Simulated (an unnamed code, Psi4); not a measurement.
# Na3H3 at 6 levels of theory: results, times and hardware

Na3H3 has 6 atoms, and is taken here with a charge of +1 and with spin multiplicity 2. A run at the CCSD(T)/def2-TZVPP level (138 basis functions) took 75 s in the unnamed code, on 4 threads of an Arm Neoverse V2, building on an earlier run.

Neighbour distances: Na–Na 3.40 Å, Na–H 2.06 Å. Single points, run with the unnamed code. Settings: unrestricted. Each run used 4 threads of an Arm Neoverse V2.

| Method | Basis | Energy (hartree) | Correlation energy (hartree) | Wall time | Notes |
| --- | --- | --- | --- | --- | --- |
| PBE-D4 | def2-TZVP (114 functions) | −488.03963 | – | 1.6 s | no search from other starts; started from an earlier run |
| r²SCAN-D4 | def2-TZVP (114 functions) | −488.30128 | – | 3.9 s | no search from other starts; started from an earlier run |
| PBE0-D4 | def2-TZVP (114 functions) | −488.07523 | – | 7.5 s |  |
| CCSD(T) | def2-TZVPP (138 functions) | −487.61323 | −0.59055 | 75 s | 3 frozen orbitals; no search from other starts; started from an earlier run |

No ratio to PBE-D4/def2-TZVP is drawn for r²SCAN-D4/def2-TZVP, PBE0-D4/def2-TZVP or CCSD(T)/def2-TZVPP, because of different settings or a start from an earlier run.

Another geometry was used too. Neighbour distances: Na–Na 3.04 Å, Na–H 1.72 Å. Single points, run with Psi4 1.11. Settings: def2-TZVP (114 functions); unrestricted. Each one ran with 1 thread of an Intel Xeon 6975P-C (Granite Rapids).

| Method | Energy (hartree) | Notes |
| --- | --- | --- |
| ωB97M-V | −488.26016 |  |
| B2PLYP | −488.11085 | 3 frozen orbitals; density fitting for correlation |

The CCSD(T)/def2-TZVPP run was launched with `dft run in.yaml --threads 4 --pin off --events-out ev --progress --plain --max-ram 3916MiB`.

Each time is the wall time of a single run on a host shared with other jobs, which makes it rough. The unnamed code was a development build of December 2026, and later builds may differ in speed. Unless noted, its times include a search for a lower state from other starts. Results belong to these settings; their convergence is not shown here.
